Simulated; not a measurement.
# How long does r²SCAN take for Be17Ta2?

The system is a crystal of composition Be17Ta2. A relaxation of cell and atoms at the r²SCAN level (19 atoms, 6×6×6 k mesh) finished in 37 s, on 4 threads of an Arm Neoverse V1.

Starting cell: 19 atoms, space group R-3m, edges of 5.546 Å, angles of 83.1°, 8.80 Å³ per atom. Relaxations of cell and atoms, run with an electronic-structure code. Settings: no spin polarisation.

| Method | Basis | k mesh | Relaxed volume (Å³/atom) | Gap (eV) | Wall time | Hardware |
| --- | --- | --- | --- | --- | --- | --- |
| PBE | PAW, 420 eV | 9×9×9 | 8.80 | none | 3.5 min | 1 thread, Arm Neoverse V2 |
| r²SCAN | PAW, 500 eV | 6×6×6 | 8.76 | none | 37 s | 4 threads, Arm Neoverse V1 |

No ratio is drawn from the two times, since the runs differ in hardware and settings.

The r²SCAN run was launched with `dft run input.yaml --threads 4 --pin off --max-ram 8192MiB --backend cpu --events-out ev --progress --plain --runs-dir out`.

Each time is the wall time of a single run on a shared host, where other jobs can slow it. The program was a development build of December 2026, and later builds may differ in speed. Results belong to these settings; their convergence is not shown here.
